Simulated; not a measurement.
How long does CCSD(T) take for C2H3Cl3OSi?

C2H3Cl3OSi (SMILES C=CO[Si](Cl)(Cl)Cl) has 10 atoms, and is taken here as neutral and with spin multiplicity 1. A run at the CCSD(T)/def2-TZVPP level (303 basis functions) took 15 s, on one NVIDIA H100 GPU and 2 threads of an AMD EPYC 7R13 (Zen 3).

Neighbour distances include: Si–Cl 2.02 to 2.03 Å, Si–O 1.62 Å, C–O 1.36 Å, C–C 1.32 Å. Single points, run with an electronic-structure code. Hardware for each run: one NVIDIA H100 GPU and 2 threads of an AMD EPYC 7R13 (Zen 3).

Method     Basis                       Energy (hartree)  Correlation energy (hartree)  HOMO–LUMO gap (eV)  Dipole (D)  Wall time  Notes
PBE-D4     def2-TZVPP (303 functions)  −1822.74886       –                             5.34                1.16        13 s       also forces
r²SCAN-D4  def2-TZVPP (303 functions)  −1823.43986       –                             5.83                1.23        13 s       also forces
PBE0-D4    def2-TZVPP (303 functions)  −1822.89377       –                             7.57                –           9.5 s
ωB97M-V    def2-TZVPP (303 functions)  −1823.50124       –                             11.95               1.27        15 s       also forces
ωB97X-V    def2-TZVPP (303 functions)  −1823.33415       –                             12.18               –           7.5 s
B2PLYP     def2-TZVPP (303 functions)  −1823.00709       –                             –                   –           15 s       23 frozen orbitals
MP2        def2-QZVPP (541 functions)  −1821.46894       −1.33632                      –                   –           12 s       23 frozen orbitals
CCSD(T)    def2-TZVPP (303 functions)  −1821.42370       −1.34548                      –                   –           15 s       23 frozen orbitals

No ratio to PBE-D4/def2-TZVPP is drawn for the higher levels, because of different settings or a GPU on a shared host. A busy host probably lengthened these runs.

The CCSD(T)/def2-TZVPP run was launched with:
    dft run in.yaml --threads 2 --pin off --events-out ev --progress --plain --max-ram 32768MiB --backend cuda --devices 0, --max-vram 18GiB

Times are wall-clock times, each measured once on a shared host, where other jobs can slow it. Other jobs may have used the GPU too. The times of the program are those of a development build of December 2026. Unless noted, its times include a search for a lower state from other starts. The results hold for the settings shown, and need not be converged.
